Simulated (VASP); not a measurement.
# What LDA and r²SCAN cost for Pd5CdAs

The system is a crystal of composition Pd5CdAs. A run at the r²SCAN level (7 atoms, 7×7×4 k mesh) finished in 6.4 min in VASP, with 1 MPI rank on an AMD EPYC (Zen 5). Every run below took under ten minutes.

Cell: 7 atoms, space group P4/mmm, edges of 4.008, 4.008 and 7.064 Å, angles of 90°, 16.21 Å³ per atom. Single points with forces and stress, computed with VASP 6.6.1. Settings: no spin polarisation. Each one ran with 1 MPI rank on an AMD EPYC (Zen 5).

| Method | Basis | k mesh | Gap (eV) | Pressure (GPa) | Largest force (eV/Å) | Wall time | Notes |
| --- | --- | --- | --- | --- | --- | --- | --- |
| LDA | PAW (As, Cd, Pd), 500 eV | 8×8×6 | none | −8.3 | 0.027 | 2.6 min | also fields on a grid |
| PBEsol | PAW (As, Cd, Pd), 500 eV | 8×8×6 | none | −4.1 | 0.005 | 3.0 min | also fields on a grid |
| r²SCAN | PAW (As, Cd, Pd), 550 eV | 7×7×4 | none | −0.1 | 0.067 | 6.4 min |  |

No ratio to LDA is drawn for r²SCAN, since the runs differ in settings. The time of r²SCAN includes a first step with PBE, which took 88 s.

Each step of the r²SCAN run was launched with `mpirun -np 1 vasp_std > vasp.out`.

Each time is the wall time of a single run on a shared host, where other jobs can slow it. The results hold for the settings shown, and need not be converged.
